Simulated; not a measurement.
# How long does r²SCAN take for CaIrO3?

The system is a crystal of composition CaIrO3. A run at the r²SCAN level (5 atoms, 10×10×10 k mesh) needed 3.8 min, on 1 thread of an Arm Neoverse V1. Every run below took under five minutes.

Cell: 5 atoms, space group Immm, edges of 5.069 Å, angles of 137.3°, 96.8° and 98.4°, 16.45 Å³ per atom. Single points with forces, stress and populations, computed with an electronic-structure code. Settings: a 10×10×10 k mesh; spin-polarised. Each run used 1 thread of an Arm Neoverse V1.
- PBE (plane waves to 420 eV with PAW; started from an earlier run; also bands on a path, DOS, Bader charges and fields on a grid): 2.7 min; no gap, pressure 0.0 GPa, largest force 0.000 eV/Å, net moment 1.47 μB
- r²SCAN (plane waves to 500 eV with PAW): 3.8 min; no gap, pressure −2.9 GPa, largest force 0.436 eV/Å, net moment 1.79 μB

No ratio is drawn from the two times, since the runs differ in settings.

The r²SCAN run was launched with `dft run input.yaml --threads 1 --pin off --max-ram 2560MiB --backend cpu --events-out ev --progress --plain --runs-dir out`.

Times are wall-clock times, each measured once on a host shared with other jobs, which makes it rough. The program was a development build of December 2026, and later builds may differ in speed. With spin, its times can include a search for a lower state. Some runs may not have reached the lowest state. Results belong to these settings; their convergence is not shown here.
